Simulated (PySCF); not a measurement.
# The cost of calculations on C4H5F3O

C4H5F3O (SMILES COC(F)=CC(F)F) has 13 atoms, and is taken here as neutral and with spin multiplicity 1. An NMR calculation at the B3LYP/pcSseg-1 level (161 basis functions) took 17 s in PySCF, on 1 thread of an Arm Neoverse V1.

Neighbour distances: C–F 1.34 to 1.36 Å, C–O 1.33 to 1.42 Å, C–C 1.33 to 1.49 Å, C–H 1.08 to 1.10 Å. NMR calculations, run with PySCF 2.14.0 (with in-house routines). Settings: density fitting. Each one ran with 1 thread of an Arm Neoverse V1.
- KT2 (Sadlej pVTZ, 237 functions; also field gradients): 43 s; mean C shielding 95.7 ppm, mean H shielding 27.12 ppm, HOMO–LUMO gap 5.18 eV
- B3LYP (pcSseg-1, 161 functions; continuum solvent, acetonitrile; also field gradients): 17 s; mean C shielding 73.2 ppm, mean H shielding 26.97 ppm, HOMO–LUMO gap 7.01 eV
- PBE0 (pcSseg-1, 161 functions; continuum solvent, methanol): 15 s; mean C shielding 79.8 ppm, mean H shielding 26.85 ppm, HOMO–LUMO gap 7.50 eV

No ratio to KT2 is drawn for B3LYP/pcSseg-1 or PBE0/pcSseg-1, since the runs differ in settings.

Times are wall-clock times, each measured once on a shared host, where other jobs can slow it. Results belong to these settings; their convergence is not shown here.
